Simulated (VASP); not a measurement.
# The cost of calculations on Ce

The system is a crystal of composition Ce. A relaxation of cell and atoms at the r²SCAN level (1 atom, 8×8×8 k mesh) finished in 13 min in VASP, with 1 MPI rank on an AMD EPYC (Zen 5).

Starting cell: 1 atom, space group Im-3m, edges of 3.366 Å, angles of 109.5°, 29.35 Å³ per atom. Relaxations of cell and atoms, run with VASP 6.6.1. Further output: populations. Settings: spin-polarised.

| Method | Basis | k mesh | Relaxed volume (Å³/atom) | Gap (eV) | Wall time | Hardware | Notes |
| --- | --- | --- | --- | --- | --- | --- | --- |
| revPBE+U | PAW (Ce), 500 eV | 10×10×10 | 28.73 | none | 2.7 min | 1 MPI rank, Intel Xeon Platinum 8375C (Ice Lake) | U = 3 eV on Ce |
| r²SCAN | PAW (Ce), 800 eV | 8×8×8 | 26.33 | none | 13 min | 1 MPI rank, AMD EPYC (Zen 5) |  |

No cost ratio is given, since the runs differ in hardware and settings. The time of r²SCAN includes a first relaxation with PBE, which took 7.3 min.

Each step of the r²SCAN run was launched with `mpirun -np 1 vasp_std > vasp.out`.

Times are wall-clock times, each measured once on a host shared with other jobs, which makes it rough. Some runs may not have reached the lowest state. The results hold for the settings shown, and need not be converged.
